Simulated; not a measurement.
# How long does CCSDT(Q) take for RuGe?

RuGe has 2 atoms, and is taken here with a charge of +1 and with spin multiplicity 8, which need not be its ground state. A run at the CCSDT(Q)/def2-SVP level (63 basis functions) needed 1.8 min, on 1 thread of an Arm Neoverse V1.

Neighbour distances: Ru–Ge 2.53 Å. Single points, run with an electronic-structure code. Settings: unrestricted; core potential.

| Method | Basis | Energy (hartree) | Correlation energy (hartree) | Wall time | Hardware | Notes |
| --- | --- | --- | --- | --- | --- | --- |
| PBE | def2-SVP (63 functions) | −2170.84407 | – | 24 s | 1 thread, Arm Neoverse V1 |  |
| r²SCAN | def2-SVP (63 functions) | −2171.18581 | – | 70 s | 1 thread, Arm Neoverse V1 |  |
| HF | def2-SVP (63 functions) | −2168.90880 | – | 5.5 s | 1 thread, Arm Neoverse V1 |  |
| B3LYP | def2-SVP (63 functions) | −2171.21472 | – | 15 s | 1 thread, Arm Neoverse V1 |  |
| PBE0 | def2-SVP (63 functions) | −2170.87901 | – | 6.5 s | 1 thread, Arm Neoverse V1 |  |
| ωB97M-V | def2-SVP (63 functions) | −2170.94316 | – | 32 s | 1 thread, Arm Neoverse V1 |  |
| B2PLYP | def2-SVP (63 functions) | −2170.52944 | – | 16 s | 1 thread, Arm Neoverse V1 | 18 frozen orbitals |
| MP2 | def2-SVP (63 functions) | −2169.04824 | −0.13944 | 17 s | 1 thread, Arm Neoverse V1 | 18 frozen orbitals; also forces |
| RPA@PBE | def2-SVP (63 functions) | −2169.15780 | −0.28231 | 24 s | 1 thread, Arm Neoverse V1 | 18 frozen orbitals |
| CCSD(T) | def2-SVP (63 functions) | −2169.07371 | −0.16491 | 58 s | 1 thread, Arm Neoverse V1 | 18 frozen orbitals |
| CCSD(T) | def2-TZVPP (104 functions) | −2169.42525 | −0.22775 | 27 s | 1 × NVIDIA H100 + 2 threads, AMD EPYC 7R13 (Zen 3) | 18 frozen orbitals; also forces |
| CCSDT(Q) | def2-SVP (63 functions) | −2169.07518 | −0.16637 | 1.8 min | 1 thread, Arm Neoverse V1 | 18 frozen orbitals |

No ratio to PBE/def2-SVP is drawn for the higher levels, because of different hardware or settings or searches for a lower state. CCSDT(Q)/def2-SVP lies 1.47 millihartree below CCSD(T)/def2-SVP.

The CCSDT(Q)/def2-SVP run was launched with `dft run in.yaml --threads 1 --pin off --events-out ev --progress --plain --max-ram 2393MiB`.

Times are wall-clock times, each measured once on a shared host, where other jobs can slow it. Other jobs may have used the GPU too. The times of the program are those of a development build of December 2026. Unless noted, its times include a search for a lower state from other starts. Results belong to these settings; their convergence is not shown here.
